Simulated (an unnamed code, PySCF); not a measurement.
C3H5FSSi: results and run times by method

C3H5FSSi (SMILES C#C[SiH](F)SC) has 11 atoms, and is taken here as neutral and with spin multiplicity 1. A run at the CCSD(T)/def2-SVP level (117 basis functions) needed 15 s in the unnamed code, on 2 threads of an Intel Xeon at 2.7 GHz.

Neighbour distances include: Si–S 2.13 Å, Si–F 1.64 Å, C–S 1.84 Å, Si–C 1.83 Å. Single points, run with the unnamed code. Each run used 2 threads of an Intel Xeon at 2.7 GHz.

Method   Basis                       Energy (hartree)  Correlation energy (hartree)  Wall time  Notes
MP2      def2-TZVPP (278 functions)  −903.59063        −1.01978                      11 s       14 frozen orbitals
CCSD(T)  def2-SVP (117 functions)    −902.94245        −0.87939                      15 s       14 frozen orbitals

No cost ratio is given, since the runs differ in settings.

Another geometry was used too. Neighbour distances include: Si–S 2.14 Å, Si–F 1.61 Å, C–S 1.82 Å, Si–C 1.84 Å. NMR calculation with field gradients and fields on a grid, run with PySCF 2.14.0 (with in-house routines). Settings: pcSseg-1 (141 functions); density fitting; PBE0. Result: mean C shielding 119.7 ppm, mean H shielding 28.83 ppm, HOMO–LUMO gap 6.47 eV.

Another geometry was used too. Neighbour distances include: Si–S 2.14 Å, Si–F 1.61 Å, C–S 1.82 Å, Si–C 1.85 Å. Single point, run with the unnamed code. Settings: def2-SVP (117 functions); no search from other starts. r²SCAN-D4 took 2.1 s on 2 threads of an Intel Xeon at 2.7 GHz. Result: energy −904.32793 hartree.

The CCSD(T)/def2-SVP run was launched with:
    dft run input.yaml --threads 2 --pin off --max-ram 4350MiB --events-out events.jsonl --progress --plain --runs-dir runs

Each time is the wall time of a single run on a shared host, where other jobs can slow it. The unnamed code was a development build of December 2026, and later builds may differ in speed. Unless noted, its times include a search for a lower state from other starts. Results belong to these settings; their convergence is not shown here.
